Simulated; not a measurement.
# BSiH5O2F2: results and run times by method

BSiH5O2F2 has 11 atoms, and is taken here as neutral and with spin multiplicity 1. A geometry optimisation at the B3LYP-D4/def2-SVP level (113 basis functions) took 26 s, on 2 threads of an Intel Xeon 6975P-C (Granite Rapids). Every run below took under a minute.

Neighbour distances at the start include: Si–O 1.68 Å, B–F 1.31 to 1.32 Å, B–O 1.42 Å, Si–H 1.49 Å. No bond of normal length joins BHOF2 and SiH4O, which come within 2.27 Å. Geometry optimisation, run with an electronic-structure code. Settings: def2-SVP (113 functions). B3LYP-D4 took 26 s on 2 threads of an Intel Xeon 6975P-C (Granite Rapids). Result: energy −667.35117 hartree, dipole 2.51 D.

Neighbour distances at the start include: Si–O 1.69 Å, B–F 1.33 to 1.34 Å, B–O 1.39 Å, Si–H 1.50 to 1.51 Å. No bond of normal length joins BHOF2 and SiH4O, which come within 2.21 Å. Geometry optimisation, run with an electronic-structure code. Settings: def2-SVP (113 functions). PBE-D4 took 21 s on 4 threads of an Intel Xeon Platinum 8259CL (Cascade Lake). Result: energy −666.76977 hartree, dipole 2.65 D.

The B3LYP-D4 run was launched with `dft run input.yaml --threads 2 --pin off --max-ram 3072MiB --backend cpu --events-out ev --progress --plain --runs-dir out`.

Each time is the wall time of a single run on a shared host, where other jobs can slow it. The times of the program are those of a development build of December 2026. Unless noted, its times include a search for a lower state from other starts. Results belong to these settings; their convergence is not shown here.
